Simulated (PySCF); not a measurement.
# What ωB97X-D and PBE0 cost for C6H14N2Si2

C6H14N2Si2 (SMILES C#CC(=C)N([SiH3])[SiH2]N(C)C) has 24 atoms, and is taken here as neutral and with spin multiplicity 1. An NMR calculation at the PBE0/pcSseg-1 level (254 basis functions) finished in 62 s in PySCF, on 1 thread of an Arm Neoverse V1. Every run below took under five minutes.

Neighbour distances include: Si–N 1.72 to 1.77 Å, C–N 1.41 to 1.44 Å, C–C 1.21 to 1.44 Å, Si–H 1.49 Å. NMR calculations, run with PySCF 2.14.0 (with in-house routines). Settings: pcSseg-1 (254 functions); density fitting. Each run used 1 thread of an Arm Neoverse V1.
- PBE0 (continuum solvent, water): 62 s; mean C shielding 100.3 ppm, mean H shielding 27.44 ppm, HOMO–LUMO gap 5.49 eV
- ωB97X-D: 83 s; mean C shielding 100.4 ppm, mean H shielding 27.70 ppm, HOMO–LUMO gap 9.11 eV

No cost ratio is given, since the runs differ in settings.

Times are wall-clock times, each measured once on a shared host, where other jobs can slow it. Results belong to these settings; their convergence is not shown here.
